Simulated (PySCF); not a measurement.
What WP04 and B3LYP cost for C4H3BrF4O

C4H3BrF4O (SMILES FC(F)(F)OC1(F)CC1Br) has 13 atoms, and is taken here as neutral and with spin multiplicity 1. A run at the B3LYP/def2-SVP level (173 basis functions) finished in 12 s in PySCF, on 1 thread of an Arm Neoverse V1. Every run below took under a minute.

Neighbour distances include: C–Br 1.91 Å, C–F 1.32 to 1.35 Å, C–O 1.34 to 1.40 Å, C–C 1.49 to 1.51 Å. NMR calculation, computed with PySCF 2.14.0 (with in-house routines). Settings: pcSseg-1 (209 functions); density fitting. WP04 took 32 s on 1 thread of an Arm Neoverse V1. Result: mean C shielding 96.0 ppm, mean H shielding 29.53 ppm, HOMO–LUMO gap 6.47 eV.

The geometry is the same as above. Single point, computed with PySCF 2.14.0 (with in-house routines). Settings: def2-SVP (173 functions); density fitting. B3LYP took 12 s on 1 thread of an Arm Neoverse V1. Result: energy −3202.18122 hartree, HOMO–LUMO gap 7.19 eV, dipole 2.06 D.

Each time is the wall time of a single run on a shared host, where other jobs can slow it. The results hold for the settings shown, and need not be converged.
